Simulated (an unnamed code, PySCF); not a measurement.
# C3H10OSi: results and run times by method

C3H10OSi (SMILES CCC[SiH2]O) has 15 atoms, and is taken here as neutral and with spin multiplicity 1. A run at the CCSD(T)/def2-TZVPP level (306 basis functions) needed 10 min in the unnamed code, on 4 threads of an AMD EPYC 7B13 (Zen 3).

Neighbour distances include: Si–O 1.65 Å, Si–C 1.87 Å, C–C 1.52 to 1.53 Å, Si–H 1.48 to 1.49 Å. Single points, run with the unnamed code. Each run used 4 threads of an AMD EPYC 7B13 (Zen 3).

| Method | Basis | Energy (hartree) | Correlation energy (hartree) | HOMO–LUMO gap (eV) | Dipole (D) | Wall time | Notes |
| --- | --- | --- | --- | --- | --- | --- | --- |
| PBE-D4 | def2-TZVPP (306 functions) | −484.79311 | – | 5.98 | 1.67 | 3.0 s | also forces |
| r²SCAN-D4 | def2-TZVPP (306 functions) | −485.05562 | – | 6.81 | 1.72 | 5.0 s | also forces |
| PBE0-D4 | def2-TZVPP (306 functions) | −484.84884 | – | 8.21 | – | 3.5 s |  |
| ωB97M-V | def2-TZVPP (306 functions) | −485.07165 | – | 12.01 | 1.71 | 12 s | also forces |
| ωB97X-V | def2-TZVPP (306 functions) | −485.09146 | – | 12.54 | – | 8.5 s |  |
| B2PLYP | def2-TZVPP (306 functions) | −484.90646 | – | – | – | 7.0 s | 9 frozen orbitals |
| MP2 | def2-QZVPP (598 functions) | −484.34800 | −0.96281 | – | – | 34 s | 9 frozen orbitals |
| CCSD(T) | def2-TZVPP (306 functions) | −484.35619 | −0.98975 | – | – | 10 min | 9 frozen orbitals |

On like hardware and at like settings, r²SCAN-D4/def2-TZVPP took about 1.7 times as long as PBE-D4/def2-TZVPP, and ωB97M-V/def2-TZVPP about 4.1 times. No ratio to PBE-D4/def2-TZVPP is drawn for the other higher levels, since the runs differ in settings.

Another geometry was used too. Neighbour distances include: Si–O 1.67 Å, Si–C 1.88 Å, C–C 1.52 to 1.53 Å, Si–H 1.49 to 1.50 Å. NMR calculations, run with PySCF 2.14.0 (with in-house routines). Settings: pcSseg-1 (142 functions); density fitting. Hardware for each run: 1 thread of an Arm Neoverse V1.

| Method | Mean C shielding (ppm) | Mean H shielding (ppm) | HOMO–LUMO gap (eV) |
| --- | --- | --- | --- |
| PBE | 158.0 | 29.43 | 6.41 |
| PBE0 | 163.9 | 29.56 | 8.74 |

The CCSD(T)/def2-TZVPP run was launched with `dft run in.yaml --threads 4 --pin off --events-out ev --progress --plain --max-ram 10444MiB`.

Each time is the wall time of a single run on a shared host, where other jobs can slow it. The unnamed code was a development build of December 2026, and later builds may differ in speed. Unless noted, its times include a search for a lower state from other starts. Results belong to these settings; their convergence is not shown here.
